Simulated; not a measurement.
The cost of calculations on CH4Al2Si

CH4Al2Si (SMILES [AlH2][Al]1[CH]=[SiH]1) has 8 atoms, and is taken here as neutral and with spin multiplicity 1. A run at the CCSD(T)/def2-TZVPP level (213 basis functions) finished in 55 s, on 2 threads of an Arm Neoverse V2.

Neighbour distances include: Al–Si 2.29 Å, Al–Al 2.59 Å, Si–C 1.75 Å, Al–C 1.89 Å. Single points, computed with an electronic-structure code. Settings: def2-TZVPP (213 functions). Hardware for each run: 2 threads of an Arm Neoverse V2.

Method     Energy (hartree)  Correlation energy (hartree)  HOMO–LUMO gap (eV)  Wall time  Notes
PBE-D4     −814.33294        –                             –                   3.1 s
r²SCAN-D4  −814.69653        –                             –                   6.5 s
B3LYP-D4   −814.88044        –                             –                   4.0 s
PBE0-D4    −814.40680        –                             3.64                4.3 s
ωB97M-V    −814.71994        –                             –                   15 s
CCSD(T)    −813.38984        −0.48907                      –                   55 s       16 frozen orbitals

With matching settings and hardware, r²SCAN-D4 took about 2.1 times as long as PBE-D4, ωB97M-V about 4.7 times and CCSD(T) about 18 times.

The CCSD(T) run was launched with:
    dft run in.yaml --threads 2 --pin off --events-out ev --progress --plain --max-ram 4352MiB

Each time is the wall time of a single run on a shared host, where other jobs can slow it. The times of the program are those of a development build of December 2026. Unless noted, its times include a search for a lower state from other starts. The results hold for the settings shown, and need not be converged.
